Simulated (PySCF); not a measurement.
# How long does PBE0 take for C5H5O2?

C5H5O2 (SMILES C=CC(=C)C(=O)[O-]) has 12 atoms, and is taken here with a charge of −1 and with spin multiplicity 1. An NMR calculation at the PBE0/pcSseg-1 level (144 basis functions) needed 17 s in PySCF, on 1 thread of an Arm Neoverse V1. Every run below took under a minute.

Neighbour distances: C–O 1.24 Å, C–C 1.33 to 1.58 Å, C–H 1.08 to 1.09 Å. NMR calculations with field gradients, computed with PySCF 2.14.0 (with in-house routines). Settings: pcSseg-1 (144 functions); density fitting. Each one ran with 1 thread of an Arm Neoverse V1.

| Method | Mean C shielding (ppm) | Mean H shielding (ppm) | HOMO–LUMO gap (eV) | Wall time | Notes |
| --- | --- | --- | --- | --- | --- |
| PBE0 | 42.6 | 25.59 | 4.64 | 17 s | also a triplet excitation |
| ωB97X | 44.3 | 25.68 | 9.19 | 18 s |  |

No cost ratio is given, since the runs differ in settings.

Each time is the wall time of a single run on a shared host, where other jobs can slow it. The results hold for the settings shown, and need not be converged.
